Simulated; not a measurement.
# HfS3: results and run times by method

The system is a crystal of composition HfS3. A relaxation of cell and atoms at the r²SCAN+rVV10 level (4 atoms, 6×6×6 k mesh) took 47 s, on 2 threads of an AMD EPYC (Zen 3). Every run below took under a minute.

Starting cell: 4 atoms, space group Fm-3m, edges of 4.483 Å, angles of 60°, 15.92 Å³ per atom. Relaxation of cell and atoms, computed with an electronic-structure code. Settings: plane waves to 500 eV with PAW; a 6×6×6 k mesh; no spin polarisation. r²SCAN+rVV10 took 47 s on 2 threads of an AMD EPYC (Zen 3). Result: relaxed volume 16.46 Å³/atom, no gap.

Starting cell: 4 atoms, space group Fm-3m, edges of 5.293 Å, angles of 60°, 26.21 Å³ per atom. Relaxation of cell and atoms, computed with an electronic-structure code. Settings: plane waves to 420 eV with PAW; a 4×4×4 k mesh; no spin polarisation. PBE took 4.3 s on 1 thread of an AMD EPYC 9R45 (Zen 5). Result: relaxed volume 16.66 Å³/atom, no gap.

The r²SCAN+rVV10 run was launched with `dft run input.yaml --threads 2 --pin off --max-ram 2211MiB --backend cpu --events-out ev --progress --plain --runs-dir out`.

Times are wall-clock times, each measured once on a host shared with other jobs, which makes it rough. The times of the program are those of a development build of December 2026. Results belong to these settings; their convergence is not shown here.
